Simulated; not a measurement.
# What PBE and CCSD(T) cost for CH4LiNS

CH4LiNS has 8 atoms, and is taken here as neutral and with spin multiplicity 1. A run at the CCSD(T)/def2-TZVPP level (179 basis functions) finished in 36 s, on 2 threads of an Arm Neoverse V2.

Neighbour distances include: N–S 1.76 Å, C–S 1.52 Å, Li–C 1.82 Å, S–H 1.40 Å. Single points, run with an electronic-structure code. Settings: def2-TZVPP (179 functions). Hardware for each run: 2 threads of an Arm Neoverse V2.
- PBE-D4: 1.9 s; energy −500.53252 hartree
- r²SCAN-D4: 3.8 s; energy −500.75073 hartree
- B3LYP-D4: 2.4 s; energy −500.86706 hartree
- PBE0-D4: 2.4 s; energy −500.56351 hartree, HOMO–LUMO gap 3.60 eV
- ωB97M-V: 8.0 s; energy −500.74753 hartree
- CCSD(T) (7 frozen orbitals): 36 s; energy −500.14044 hartree, correlation energy −0.70422 hartree

With matching settings and hardware, r²SCAN-D4 took about 2.0 times as long as PBE-D4, ωB97M-V about 4.2 times and CCSD(T) about 19 times.

The CCSD(T) run was launched with `dft run in.yaml --threads 2 --pin off --events-out ev --progress --plain --max-ram 4352MiB`.

Times are wall-clock times, each measured once on a host shared with other jobs, which makes it rough. The times of the program are those of a development build of December 2026. Unless noted, its times include a search for a lower state from other starts. Results belong to these settings; their convergence is not shown here.
